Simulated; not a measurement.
# C3H5NO: results and run times by method

C3H5NO (SMILES C=C(N)C=O) has 10 atoms, and is taken here as neutral and with spin multiplicity 1. A run at the CCSD(T)/def2-SVP level (95 basis functions) finished in 15 s, on 2 threads of an Intel Xeon at 2.5 GHz (Skylake/Cascade Lake). Every run below took under a minute.

Neighbour distances include: C–O 1.22 Å, C–N 1.37 Å, C–C 1.37 to 1.49 Å, N–H 1.02 Å. Single points, computed with an electronic-structure code. Each one ran with 2 threads of an Intel Xeon at 2.5 GHz (Skylake/Cascade Lake).
- MP2 (def2-TZVPP, 225 functions; 5 frozen orbitals): 13 s; energy −246.81796 hartree, correlation energy −0.92268 hartree
- CCSD(T) (def2-SVP, 95 functions; 5 frozen orbitals): 15 s; energy −246.41953 hartree, correlation energy −0.81070 hartree

No ratio is drawn from the two times, since the runs differ in settings.

Another geometry was used too. Neighbour distances include: C–O 1.21 Å, C–N 1.37 Å, C–C 1.34 to 1.47 Å, N–H 1.01 Å. Single point, run with an electronic-structure code. Settings: def2-SVP (95 functions); no search from other starts. r²SCAN-D4 took 3.0 s on 2 threads of an Intel Xeon at 2.5 GHz (Skylake/Cascade Lake). Result: energy −246.95442 hartree, HOMO–LUMO gap 3.17 eV.

The CCSD(T)/def2-SVP run was launched with `dft run input.yaml --threads 2 --pin off --max-ram 5220MiB --events-out events.jsonl --progress --plain --runs-dir runs`.

Times are wall-clock times, each measured once on a host shared with other jobs, which makes it rough. The times of the program are those of a development build of December 2026. Unless noted, its times include a search for a lower state from other starts. The results hold for the settings shown, and need not be converged.
